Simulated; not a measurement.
# Timings for C6H8CuNSe: PBE, PBE0 and more

C6H8CuNSe has 17 atoms, and is taken here with a charge of +1 and with spin multiplicity 2. A run at the PBE0-D4/def2-SVP level (201 basis functions) took 13 s, on 4 threads of an Arm Neoverse V1. Every run below took under a minute.

Neighbour distances include: Cu–Se 2.24 Å, C–Se 1.99 Å, Cu–N 1.90 Å, C–N 1.36 Å. Single points, run with an electronic-structure code. Settings: def2-SVP (201 functions); unrestricted; no search from other starts. Each run used 4 threads of an Arm Neoverse V1.
- PBE-D4 (started from an earlier run): 7.5 s; energy −4328.40312 hartree
- r²SCAN-D4 (started from an earlier run): 18 s; energy −4329.17702 hartree
- PBE0-D4: 13 s; energy −4328.50210 hartree

No ratio to PBE-D4 is drawn for r²SCAN-D4 or PBE0-D4, because of different settings or a start from an earlier run.

The PBE0-D4 run was launched with `dft run in.yaml --threads 4 --pin off --events-out ev --progress --plain --max-ram 4787MiB`.

Each time is the wall time of a single run on a shared host, where other jobs can slow it. The times of the program are those of a development build of December 2026. Results belong to these settings; their convergence is not shown here.
